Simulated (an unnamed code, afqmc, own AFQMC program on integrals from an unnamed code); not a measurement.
# What PBE and CCSD(T) cost for GeNH4

GeNH4 has 6 atoms, and is taken here as neutral and with spin multiplicity 4, which need not be its ground state. A run at the CCSD(T)/def2-QZVPP level (266 basis functions) needed 13 s in the unnamed code, on one NVIDIA H100 GPU and 1 thread of an AMD EPYC 7R13 (Zen 3).

Neighbour distances: Ge–N 1.87 Å, Ge–H 1.54 Å, N–H 1.02 Å. Single points, computed with the unnamed code.

| Method | Basis | Energy (hartree) | Correlation energy (hartree) | Wall time | Hardware | Notes |
| --- | --- | --- | --- | --- | --- | --- |
| PBE | cc-pVDZ (61 functions) | −2133.43110 | – | 7.5 s | 1 thread, AMD EPYC 7R43 (Zen 3) | unrestricted |
| r²SCAN | cc-pVDZ (61 functions) | −2133.77845 | – | 6.0 s | 1 thread, AMD EPYC 7R13 (Zen 3) | unrestricted |
| HF | cc-pVDZ (61 functions) | −2131.84482 | – | 2.6 s | 1 thread, AMD EPYC 7R43 (Zen 3) | unrestricted |
| B3LYP | cc-pVDZ (61 functions) | −2133.86703 | – | 3.2 s | 1 thread, AMD EPYC 7R43 (Zen 3) | unrestricted |
| CAM-B3LYP | cc-pVDZ (61 functions) | −2133.90379 | – | 3.9 s | 1 thread, AMD EPYC 7R43 (Zen 3) | unrestricted |
| r²SCANh | cc-pVDZ (61 functions) | −2133.76832 | – | 5.5 s | 1 thread, AMD EPYC 7R43 (Zen 3) | unrestricted |
| B2PLYP | cc-pVDZ (61 functions) | −2133.33150 | – | 2.9 s | 1 thread, AMD EPYC 7R43 (Zen 3) | 15 frozen orbitals; unrestricted |
| MP2 | cc-pVDZ (61 functions) | −2132.05993 | −0.22292 | 6.5 s | 1 thread, AMD EPYC 7R43 (Zen 3) | 15 frozen orbitals; restricted open-shell |
| RPA@PBE | cc-pVDZ (61 functions) | −2132.24183 | −0.45084 | 10 s | 1 thread, AMD EPYC 7R43 (Zen 3) | 15 frozen orbitals; unrestricted |
| CCSD(T) | cc-pVDZ (61 functions) | −2132.10917 | −0.26435 | 14 s | 1 thread, AMD EPYC 7R43 (Zen 3) | 15 frozen orbitals; unrestricted; also forces |
| CCSD(T) | def2-QZVPP (266 functions) | −2132.29875 | −0.33933 | 13 s | 1 × NVIDIA H100 + 1 thread, AMD EPYC 7R13 (Zen 3) | 15 frozen orbitals; unrestricted |
| CCSDT(Q) | cc-pVDZ (61 functions) | −2132.11098 | −0.26616 | 69 s | 1 thread, AMD EPYC 7R43 (Zen 3) | 15 frozen orbitals; unrestricted |

No ratio to PBE/cc-pVDZ is drawn for the higher levels, because of different hardware or settings or searches for a lower state. CCSDT(Q)/cc-pVDZ lies 1.81 millihartree below CCSD(T)/cc-pVDZ.

The geometry is the same as above. Single point, computed with afqmc (an in-house AFQMC program). Settings: cc-pVDZ (61 functions); unrestricted; 13 correlated electrons; integrals made beforehand; AFQMC/HF (phaseless, with the HF trial state; statistical error 0.98 millihartree). Result: energy −2132.11037 hartree.

The CCSD(T)/def2-QZVPP run was launched with `dft run in.yaml --threads 1 --pin off --events-out ev --progress --plain --max-ram 16896MiB --backend cuda --devices 0, --max-vram 18GiB`.

Each time is the wall time of a single run on a shared host, where other jobs can slow it. Other jobs may have used the GPU too. The unnamed code was a development build of December 2026, and later builds may differ in speed. Unless noted, its times include a search for a lower state from other starts. Results belong to these settings; their convergence is not shown here.
